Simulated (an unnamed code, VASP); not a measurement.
Zn8Al16O31 at 2 levels of theory: results, times and hardware

The system is a supercell of composition Zn8Al16O31. A run at the HSE06 level (55 atoms, 1×1×1 shifted k mesh) needed 7.0 s in the unnamed code, on one NVIDIA GB200 GPU and 8 threads of an Arm Neoverse V2.

Cell: 55 atoms, edges of 8.091 Å, angles of 90°, 9.63 Å³ per atom. Single point with forces, populations and analysis of states, run with the unnamed code. Settings: plane waves to 420 eV with PAW; a 1×1×1 shifted k mesh; no spin polarisation; symmetry off. HSE06 took 7.0 s on one NVIDIA GB200 GPU and 8 threads of an Arm Neoverse V2. Result: gap 4.70 eV, largest force 0.235 eV/Å.

The cell is the same as above. Single point with forces, stress and fields on a grid, run with VASP 6.6.1. Settings: plane waves to 520 eV with PAW (Al, O, Zn); a 1×1×1 shifted k mesh; no spin polarisation; symmetry off; PBEsol with 1 MPI rank on an Intel Xeon Platinum 8488C (Sapphire Rapids). Result: gap 3.34 eV, pressure −0.6 GPa, largest force 0.081 eV/Å.

The HSE06 run was launched with:
    dft run in.yaml --threads 8 --pin off --max-ram 118750MiB --runs-dir r --events-out ev --progress --plain --backend cuda --devices 0, --max-vram 170GiB

Times are wall-clock times, each measured once on a host shared with other jobs, which makes it rough. Other jobs may have used the GPU too. The times of the unnamed code are those of a development build of December 2026. Gaps lie between the cell's highest filled and lowest empty level on the k mesh. The 1×1×1 mesh is coarse, and a denser one would cost more. Results belong to these settings; their convergence is not shown here.
